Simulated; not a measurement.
# How long does PBE0 take for Sr3O2?

Sr3O2 has 5 atoms, and is taken here with a charge of +1 and with spin multiplicity 2. A run at the PBE0-D4/def2-TZVP level (161 basis functions) finished in 1.9 s, on 4 threads of an AMD EPYC 9R45 (Zen 5).

Neighbour distances: Sr–Sr 3.34 to 3.97 Å, Sr–O 2.16 to 2.29 Å. Single points, computed with an electronic-structure code. Settings: def2-TZVP (161 functions); unrestricted; no search from other starts; core potential. Each run used 4 threads of an AMD EPYC 9R45 (Zen 5).

| Method | Energy (hartree) | Wall time | Notes |
| --- | --- | --- | --- |
| PBE-D4 | −242.52120 | 1.3 s | started from an earlier run |
| r²SCAN-D4 | −242.64027 | 2.5 s | started from an earlier run |
| PBE0-D4 | −242.48033 | 1.9 s |  |

No ratio to PBE-D4 is drawn for r²SCAN-D4 or PBE0-D4, because of different settings or a start from an earlier run.

The PBE0-D4 run was launched with `dft run in.yaml --threads 4 --pin off --events-out ev --progress --plain --max-ram 4787MiB`.

Times are wall-clock times, each measured once on a host shared with other jobs, which makes it rough. The times of the program are those of a development build of December 2026. The results hold for the settings shown, and need not be converged.
